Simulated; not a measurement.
# How long does CCSD(T) take for C3H11BSSi?

C3H11BSSi (SMILES C[SiH2]CBSC) has 17 atoms, and is taken here as neutral and with spin multiplicity 1. A run at the CCSD(T)/def2-SVP level (147 basis functions) took 28 s, on 4 threads of an Arm Neoverse V1. Every run below took under a minute.

Neighbour distances include: C–S 1.83 Å, B–S 1.79 Å, Si–C 1.89 to 1.91 Å, B–C 1.56 Å. Single points, computed with an electronic-structure code. Hardware for each run: 4 threads of an Arm Neoverse V1.
- PBE0 (def2-SVPD, 219 functions; also forces): 7.5 s; energy −832.76051 hartree, HOMO–LUMO gap 6.64 eV, dipole 2.12 D
- MP2 (def2-TZVPP, 362 functions; 14 frozen orbitals): 11 s; energy −832.21442 hartree, correlation energy −0.94067 hartree
- CCSD(T) (def2-SVP, 147 functions; 14 frozen orbitals): 28 s; energy −831.74516 hartree, correlation energy −0.86809 hartree

No ratio to PBE0/def2-SVPD is drawn for MP2/def2-TZVPP or CCSD(T)/def2-SVP, since the runs differ in settings.

Another geometry was used too. Neighbour distances include: C–S 1.83 Å, B–S 1.77 Å, Si–C 1.89 to 1.92 Å, B–C 1.56 Å. Single point, run with an electronic-structure code. Settings: def2-SVP (147 functions); no search from other starts. r²SCAN-D4 took 2.4 s on 4 threads of an Arm Neoverse V1. Result: energy −833.04669 hartree.

The CCSD(T)/def2-SVP run was launched with `dft run input.yaml --threads 4 --pin off --max-ram 7830MiB --events-out events.jsonl --progress --plain --runs-dir runs`.

Times are wall-clock times, each measured once on a host shared with other jobs, which makes it rough. The program was a development build of December 2026, and later builds may differ in speed. Unless noted, its times include a search for a lower state from other starts. The results hold for the settings shown, and need not be converged.
